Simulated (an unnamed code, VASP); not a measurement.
# The cost of calculations on LaSe2

The system is a crystal of composition LaSe2. A relaxation of cell and atoms at the r²SCAN+rVV10 level (6 atoms, 6×6×6 k mesh) took 2.1 min in the unnamed code, on 2 threads of an AMD EPYC 9R45 (Zen 5).

Starting cell: 6 atoms, space group Ibam, edges of 6.102 Å, angles of 123.2°, 106.2° and 100°, 27.81 Å³ per atom. Relaxation of cell and atoms, computed with the unnamed code. Settings: plane waves to 500 eV with PAW; a 6×6×6 k mesh; no spin polarisation. r²SCAN+rVV10 took 2.1 min on 2 threads of an AMD EPYC 9R45 (Zen 5). Result: relaxed volume 28.56 Å³/atom, no gap.

The cell is the same as at the start above. Single point with forces and stress, run with VASP 6.6.1. Settings: plane waves to 500 eV with PAW (La, Se); a 6×6×6 k mesh; no spin polarisation; PBEsol. Result: no gap, pressure 0.0 GPa.

The r²SCAN+rVV10 run was launched with `dft run input.yaml --threads 2 --pin off --max-ram 2211MiB --backend cpu --events-out ev --progress --plain --runs-dir out`.

Times are wall-clock times, each measured once on a shared host, where other jobs can slow it. The unnamed code was a development build of December 2026, and later builds may differ in speed. Results belong to these settings; their convergence is not shown here.
